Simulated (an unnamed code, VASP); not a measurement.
# Timings for PtSb2N4: PBEsol and r²SCAN

The system is a crystal of composition PtSb2N4. A relaxation of cell and atoms at the r²SCAN+rVV10 level (7 atoms, 4×4×8 k mesh) took 32 min in VASP, with 1 MPI rank on an AMD EPYC (Zen 5).

Starting cell: 7 atoms, space group P4/mmm, edges of 5.679, 5.679 and 2.939 Å, angles of 90°, 13.54 Å³ per atom. Relaxation of cell and atoms, run with VASP 6.6.1. Settings: plane waves to 660 eV with PAW (N, Pt, Sb); a 4×4×8 k mesh; no spin polarisation. r²SCAN+rVV10 took 32 min with 1 MPI rank on an AMD EPYC (Zen 5). Result: relaxed volume 13.56 Å³/atom, no gap.

The time of r²SCAN+rVV10 includes a first relaxation with PBE, which took 6.8 min.

Starting cell: 7 atoms, space group P4/mmm, edges of 5.683, 5.683 and 3.298 Å, angles of 90°, 15.22 Å³ per atom. Relaxation of cell and atoms, computed with the unnamed code. Settings: plane waves to 420 eV with PAW; a 4×4×6 k mesh; no spin polarisation. PBEsol result: relaxed volume 13.54 Å³/atom, no gap.

Each step of the r²SCAN+rVV10 run was launched with `mpirun -np 1 vasp_std > vasp.out`.

Times are wall-clock times, each measured once on a host shared with other jobs, which makes it rough. The unnamed code was a development build of December 2026. The results hold for the settings shown, and need not be converged.
